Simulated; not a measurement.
# AlB2H2SOF: results and run times by method

AlB2H2SOF (SMILES [F][Al]1[BH]O[B]1S) has 8 atoms, and is taken here as neutral and with spin multiplicity 1. A run at the CCSD(T)/def2-TZVPP level (236 basis functions) finished in 1.7 min, on 4 threads of an Arm Neoverse V1. Every run below took under five minutes.

Neighbour distances include: Al–F 1.65 Å, B–S 1.78 Å, Al–B 2.12 to 2.13 Å, B–O 1.39 to 1.41 Å. Single points, run with an electronic-structure code. Each run used 4 threads of an Arm Neoverse V1.

| Method | Basis | Energy (hartree) | Correlation energy (hartree) | HOMO–LUMO gap (eV) | Dipole (D) | Wall time | Notes |
| --- | --- | --- | --- | --- | --- | --- | --- |
| LDA | def2-TZVPP (236 functions) | −862.68920 | – | 2.46 | – | 1.4 s |  |
| BLYP-D4 | def2-TZVPP (236 functions) | −866.81293 | – | 2.63 | – | 2.2 s |  |
| B97M-V | def2-TZVPP (236 functions) | −866.63477 | – | 2.84 | – | 8.0 s |  |
| r²SCAN-D4 | def2-TZVPP (236 functions) | −866.66897 | – | 2.96 | 1.53 | 5.5 s | also forces |
| HF | def2-TZVPD (261 functions) | −864.52883 | – | – | 1.19 | 4.0 s | also forces |
| BHLYP-D4 | def2-TZVPP (236 functions) | −866.74728 | – | 6.47 | – | 3.1 s |  |
| HSE06-D4 | def2-TZVPP (236 functions) | −866.31474 | – | 3.76 | – | 3.2 s |  |
| PBE0-D4 | def2-TZVPP (236 functions) | −866.33910 | – | 4.53 | – | 3.0 s |  |
| B2PLYP | def2-TZVPP (236 functions) | −866.44351 | – | – | – | 5.5 s | 14 frozen orbitals |
| MP2 | def2-QZVPP (428 functions) | −865.54161 | −0.98503 | – | – | 17 s | 14 frozen orbitals |
| RPA@PBE | def2-TZVPP (236 functions) | −865.92142 | −1.46705 | – | – | 4.5 s | 14 frozen orbitals |
| CCSD(T) | def2-TZVPP (236 functions) | −865.51177 | −0.98333 | – | – | 1.7 min | 14 frozen orbitals |

At the same numerical settings on the same kind of machine, B2PLYP/def2-TZVPP took about 3.9 times as long as LDA/def2-TZVPP, RPA@PBE/def2-TZVPP about 3.2 times and CCSD(T)/def2-TZVPP about 71 times. No ratio to LDA/def2-TZVPP is drawn for r²SCAN-D4/def2-TZVPP or MP2/def2-QZVPP, since the runs differ in settings.

The CCSD(T)/def2-TZVPP run was launched with `dft run in.yaml --threads 4 --pin off --events-out ev --progress --plain --max-ram 10444MiB`.

Each time is the wall time of a single run on a host shared with other jobs, which makes it rough. The times of the program are those of a development build of December 2026. Unless noted, its times include a search for a lower state from other starts. The results hold for the settings shown, and need not be converged.
